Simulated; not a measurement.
The cost of calculations on BeAlSiH3

BeAlSiH3 has 6 atoms, and is taken here as neutral and with spin multiplicity 3, which need not be its ground state. A run at the r²SCAN-D4/def2-SVP level (60 basis functions) needed 2.2 s, on 2 threads of an Arm Neoverse V1. Every run below took under ten seconds.

Neighbour distances include: Al–Si 2.43 Å, Be–Si 2.17 Å, Be–Al 2.39 Å, Al–H 1.60 Å. Single points, computed with an electronic-structure code. Settings: unrestricted. Each one ran with 2 threads of an Arm Neoverse V1.

Method     Basis                    Energy (hartree)  Wall time  Notes
r²SCAN-D4  def2-SVP (60 functions)  −548.08380        2.2 s      no search from other starts
HF         STO-3G (26 functions)    −540.66141        0.22 s

No ratio is drawn from the two times, since the runs differ in settings. ⟨S²⟩ of the unrestricted determinant reaches 2.20, against 2.00 for a pure spin state.

The r²SCAN-D4/def2-SVP run was launched with:
    dft run input.yaml --threads 2 --pin off --max-ram 4350MiB --events-out events.jsonl --progress --plain --runs-dir runs

Times are wall-clock times, each measured once on a shared host, where other jobs can slow it. The times of the program are those of a development build of December 2026. Unless noted, its times include a search for a lower state from other starts. Results belong to these settings; their convergence is not shown here.
